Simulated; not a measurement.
Timings for CH3BGaO: r²SCAN, CCSD(T) and more

CH3BGaO has 7 atoms, and is taken here with a charge of +1 and with spin multiplicity 1. A run at the CCSD(T)/def2-TZVP level (159 basis functions) finished in 27 s, on 2 threads of an Arm Neoverse V2. Every run below took under a minute.

Neighbour distances: Ga–O 2.13 Å, B–O 1.23 Å, B–C 1.51 Å, C–H 1.10 Å. Single points, computed with an electronic-structure code. Each run used 2 threads of an Arm Neoverse V2.

Method   Basis                       Energy (hartree)  Correlation energy (hartree)  HOMO–LUMO gap (eV)  Wall time  Notes
PBE0     def2-TZVPD (195 functions)  −2064.32587       –                             7.31                3.9 s      also forces
CCSD(T)  def2-TZVP (159 functions)   −2063.06251       −0.70516                      –                   27 s       12 frozen orbitals

No cost ratio is given, since the runs differ in settings.

Another geometry was used too. Neighbour distances: Ga–O 2.15 Å, B–O 1.21 Å, B–C 1.51 Å, C–H 1.09 Å. Single point, run with an electronic-structure code. Settings: def2-SVP (89 functions); no search from other starts. r²SCAN-D4 took 1.1 s on 2 threads of an Arm Neoverse V2. Result: energy −2064.24584 hartree.

The CCSD(T)/def2-TZVP run was launched with:
    dft run input.yaml --threads 2 --pin off --max-ram 4350MiB --events-out events.jsonl --progress --plain --runs-dir runs

Each time is the wall time of a single run on a shared host, where other jobs can slow it. The times of the program are those of a development build of December 2026. Unless noted, its times include a search for a lower state from other starts. The results hold for the settings shown, and need not be converged.
